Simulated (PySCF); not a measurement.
# C6H7NO at 3 levels of theory: results, times and hardware

C6H7NO (SMILES Nc1ccccc1O) has 15 atoms, and is taken here as neutral and with spin multiplicity 1. An NMR calculation at the HSE06/pcSseg-1 level (171 basis functions) finished in 30 s in PySCF, on 1 thread of an Arm Neoverse V2. Every run below took under a minute.

Neighbour distances include: C–O 1.37 Å, C–N 1.41 Å, C–C 1.38 to 1.40 Å, O–H 0.97 Å. NMR calculations, computed with PySCF 2.14.0 (with in-house routines). Settings: density fitting. Each run used 1 thread of an Arm Neoverse V2.

| Method | Basis | Mean C shielding (ppm) | Mean H shielding (ppm) | HOMO–LUMO gap (eV) | Wall time | Notes |
| --- | --- | --- | --- | --- | --- | --- |
| HSE06 | pcSseg-1 (171 functions) | 55.0 | 25.89 | 5.26 | 30 s | continuum solvent, acetonitrile; also field gradients |
| LC-ωPBE | aug-cc-pVDZ (247 functions) | 72.4 | 25.83 | 9.43 | 53 s | continuum solvent, acetonitrile |
| PBE0 | pcSseg-1 (171 functions) | 56.1 | 26.31 | 6.11 | 26 s | also field gradients and fields on a grid |

No ratio to HSE06/pcSseg-1 is drawn for LC-ωPBE/aug-cc-pVDZ or PBE0/pcSseg-1, since the runs differ in settings.

Each time is the wall time of a single run on a shared host, where other jobs can slow it. The results hold for the settings shown, and need not be converged.
